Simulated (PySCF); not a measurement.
# C4H2S: results and run times by method

C4H2S (SMILES C#CC=C=S) has 7 atoms, and is taken here as neutral and with spin multiplicity 1. A run at the CCSD(T)/DZVP level (78 basis functions) took 17 s in PySCF, on 1 thread of an Arm Neoverse V2. Every run below took under a minute.

Neighbour distances: C–S 1.55 Å, C–C 1.20 to 1.41 Å, C–H 1.05 to 1.08 Å. The geometry need not be a minimum. Single points, computed with PySCF 2.14.0.

| Method | Basis | Energy (hartree) | Correlation energy (hartree) | HOMO–LUMO gap (eV) | Dipole (D) | Wall time | Hardware | Notes |
| --- | --- | --- | --- | --- | --- | --- | --- | --- |
| AM05 | 6-31+G** (104 functions) | −550.23369 | – | 1.98 | 0.52 | 11 s | 1 thread, Arm Neoverse V2 | sfX2C; density fitting with cc-pvtz-jkfit |
| MP2 | ma-def2-TZVP (193 functions) | −550.87593 | −0.76231 | – | – | 30 s | 1 thread, Arm Neoverse V1 | 9 frozen orbitals |
| CCSD(T) | DZVP (78 functions) | −550.63253 | −0.66269 | – | – | 17 s | 1 thread, Arm Neoverse V2 | 9 frozen orbitals |

No ratio to AM05/6-31+G** is drawn for MP2/ma-def2-TZVP or CCSD(T)/DZVP, since the runs differ in hardware or settings.

Neighbour distances: C–S 1.55 Å, C–C 1.20 to 1.41 Å, C–H 1.05 to 1.08 Å. NMR calculations, computed with PySCF 2.14.0 (with in-house routines). Settings: density fitting. Each run used 1 thread of an Arm Neoverse V2.

| Method | Basis | Mean C shielding (ppm) | Mean H shielding (ppm) | HOMO–LUMO gap (eV) | Wall time | Notes |
| --- | --- | --- | --- | --- | --- | --- |
| BP86 | IGLO-II (135 functions) | 60.0 | 27.58 | 2.07 | 9.6 s | continuum solvent, chloroform |
| PBE0 | pcSseg-1 (102 functions) | 57.5 | 27.30 | 3.93 | 7.4 s | also field gradients, a triplet excitation and fields on a grid |

No cost ratio is given, since the runs differ in settings.

The CCSD(T)/DZVP run was launched with `OMP_NUM_THREADS=1 python calc.py`.

Each time is the wall time of a single run on a shared host, where other jobs can slow it. The results hold for the settings shown, and need not be converged.
